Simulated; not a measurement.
# What PBE and CCSD(T) cost for Na7S3

Na7S3 has 10 atoms, and is taken here with a charge of +1 and with spin multiplicity 1. A run at the CCSD(T)/def2-SVP level (159 basis functions) needed 3.5 min, on 4 threads of an Arm Neoverse N1, building on an earlier run.

Neighbour distances: Na–S 2.51 to 2.84 Å, Na–Na 3.00 to 3.27 Å. Single points, run with an electronic-structure code. Settings: no search from other starts; started from an earlier run. Each one ran with 4 threads of an Arm Neoverse N1.

| Method | Basis | Energy (hartree) | Correlation energy (hartree) | HOMO–LUMO gap (eV) | Wall time | Notes |
| --- | --- | --- | --- | --- | --- | --- |
| LDA | def2-TZVP (335 functions) | −2320.90000 | – | 1.53 | 9.0 s |  |
| PBE-D4 | def2-TZVP (335 functions) | −2329.59205 | – | 1.40 | 19 s | also forces |
| r²SCAN-D4 | def2-TZVP (335 functions) | −2330.63615 | – | 1.94 | 39 s |  |
| HF | def2-TZVP (335 functions) | −2325.86410 | – | 6.43 | 27 s |  |
| BHLYP-D4 | def2-TZVP (335 functions) | −2330.86654 | – | 3.97 | 39 s |  |
| PBE0-D4 | def2-TZVP (335 functions) | −2329.79242 | – | 2.80 | 38 s |  |
| MP2 | def2-TZVP (335 functions) | −2327.61210 | −1.74790 | – | 32 s | 22 frozen orbitals |
| CCSD(T) | def2-SVP (159 functions) | −2325.57494 | −0.49825 | – | 3.5 min | 22 frozen orbitals |

No ratio to PBE-D4/def2-TZVP is drawn for the higher levels, since the runs differ in settings.

The CCSD(T)/def2-SVP run was launched with `dft run in.yaml --threads 4 --pin off --events-out ev --progress --plain --max-ram 4787MiB`.

Each time is the wall time of a single run on a host shared with other jobs, which makes it rough. The program was a development build of December 2026, and later builds may differ in speed. The results hold for the settings shown, and need not be converged.
